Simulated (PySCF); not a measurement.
C5H7NO at 9 levels of theory: results, times and hardware

C5H7NO (SMILES Cc1cc(C)on1) has 14 atoms, and is taken here as neutral and with spin multiplicity 3, which need not be its ground state. A run at the B2PLYP/6-31G* level (112 basis functions) needed 2.2 min in PySCF, on 1 thread of an Arm Neoverse V2. Every run below took under five minutes.

Neighbour distances include: N–O 1.36 Å, C–O 1.34 Å, C–N 1.31 Å, C–C 1.37 to 1.48 Å. Single points, computed with PySCF 2.14.0. Settings: unrestricted. Each one ran with 1 thread of an Arm Neoverse V2.

Method     Basis                   Energy (hartree)  Dipole (D)  Wall time  Notes
PBE        6-31G* (112 functions)  −324.11056        2.98        2.0 min
revPBE     6-31G* (112 functions)  −324.41741        2.95        2.0 min
TPSS       6-31G* (112 functions)  −324.56727        3.04        4.7 min
r²SCAN     6-31G* (112 functions)  −324.32681        3.13        4.8 min
HF         3-21G (77 functions)    −320.72464        3.67        1.8 s
B3LYP      6-31G* (112 functions)  −324.50817        3.10        2.0 min
CAM-B3LYP  6-31G* (112 functions)  −324.34450        3.19        3.0 min
PBE0       6-31G* (112 functions)  −324.13982        3.16        2.0 min
B2PLYP     6-31G* (112 functions)  −324.14893        –           2.2 min    7 frozen orbitals

On like hardware and at like settings, r²SCAN/6-31G* took about 2.4 times as long as PBE/6-31G*, PBE0/6-31G* about as long and B2PLYP/6-31G* about 1.1 times.

The B2PLYP/6-31G* run was launched with:
    OMP_NUM_THREADS=1 python job.py

Each time is the wall time of a single run on a host shared with other jobs, which makes it rough. Results belong to these settings; their convergence is not shown here.
